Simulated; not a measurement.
# Timings for CHAlP: PBE, CCSDT(Q) and more

CHAlP has 4 atoms, and is taken here with a charge of +1 and with spin multiplicity 3, which need not be its ground state. A run at the CCSDT(Q)/cc-pVDZ level (55 basis functions) finished in 2.2 min, on 1 thread of an Arm Neoverse V1.

Neighbour distances: Al–P 2.15 Å, Al–C 1.90 Å, P–H 1.44 Å. Single points, run with an electronic-structure code. Hardware for each run: 1 thread of an Arm Neoverse V1.

| Method | Basis | Energy (hartree) | Correlation energy (hartree) | Wall time | Notes |
| --- | --- | --- | --- | --- | --- |
| PBE | cc-pVDZ (55 functions) | −621.62601 | – | 19 s | unrestricted |
| B97M-V | cc-pVDZ (55 functions) | −621.83746 | – | 57 s | unrestricted |
| r²SCAN | cc-pVDZ (55 functions) | −621.90555 | – | 29 s | unrestricted; also forces |
| HF | cc-pVDZ (55 functions) | −620.70282 | – | 2.2 s | unrestricted |
| B3LYP | cc-pVDZ (55 functions) | −622.00799 | – | 13 s | unrestricted |
| BHLYP | cc-pVDZ (55 functions) | −621.95914 | – | 20 s | unrestricted |
| PBE0 | cc-pVDZ (55 functions) | −621.68449 | – | 12 s | unrestricted; also forces |
| B2PLYP | cc-pVDZ (55 functions) | −621.68307 | – | 25 s | 11 frozen orbitals; unrestricted |
| MP2 | cc-pVDZ (55 functions) | −620.89085 | −0.18803 | 3.9 s | 11 frozen orbitals; unrestricted; also forces |
| RPA@PBE | cc-pVDZ (55 functions) | −621.06669 | −0.40423 | 25 s | 11 frozen orbitals; unrestricted |
| FIC-NEVPT4(SD)(4,6) | STO-3G (24 functions) | −613.69944 | – | 4.2 s | restricted open-shell |
| CCSD(T) | cc-pVDZ (55 functions) | −620.94071 | −0.23790 | 21 s | 11 frozen orbitals; unrestricted; also forces |
| BCCD(T) | cc-pVDZ (55 functions) | −620.94079 | −0.23798 | 16 s | 11 frozen orbitals; unrestricted |
| CCSDT(Q) | cc-pVDZ (55 functions) | −620.94335 | −0.24053 | 2.2 min | 11 frozen orbitals; unrestricted |

No ratio to PBE/cc-pVDZ is drawn for the higher levels, because of different settings or searches for a lower state. ⟨S²⟩ of the unrestricted determinant reaches 3.01, against 2.00 for a pure spin state. CCSDT(Q)/cc-pVDZ lies 2.64 millihartree below CCSD(T)/cc-pVDZ.

The CCSDT(Q)/cc-pVDZ run was launched with `dft run in.yaml --threads 1 --pin off --events-out ev --progress --plain --max-ram 2393MiB`.

Times are wall-clock times, each measured once on a shared host, where other jobs can slow it. The program was a development build of December 2026, and later builds may differ in speed. Unless noted, its times include a search for a lower state from other starts. The results hold for the settings shown, and need not be converged.
